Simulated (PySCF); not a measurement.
# The cost of calculations on C2H11N3OSi3

C2H11N3OSi3 (SMILES CC(=O)[SiH]1N[SiH2]N[SiH2]N1) has 20 atoms, and is taken here as neutral and with spin multiplicity 1. An NMR calculation at the PBE0/pcSseg-1 level (229 basis functions) needed 52 s in PySCF, on 1 thread of an Arm Neoverse V1. Every run below took under five minutes.

Neighbour distances include: Si–N 1.73 to 1.74 Å, Si–C 1.94 Å, C–O 1.21 Å, C–C 1.51 Å. NMR calculations, computed with PySCF 2.14.0 (with in-house routines). Settings: pcSseg-1 (229 functions); density fitting. Hardware for each run: 1 thread of an Arm Neoverse V1.
- PBE0 (also field gradients): 52 s; mean C shielding 46.0 ppm, mean H shielding 28.00 ppm, HOMO–LUMO gap 5.68 eV
- ωB97X-D: 68 s; mean C shielding 45.0 ppm, mean H shielding 28.19 ppm, HOMO–LUMO gap 9.43 eV

No cost ratio is given, since the runs differ in settings.

Each time is the wall time of a single run on a shared host, where other jobs can slow it. Results belong to these settings; their convergence is not shown here.
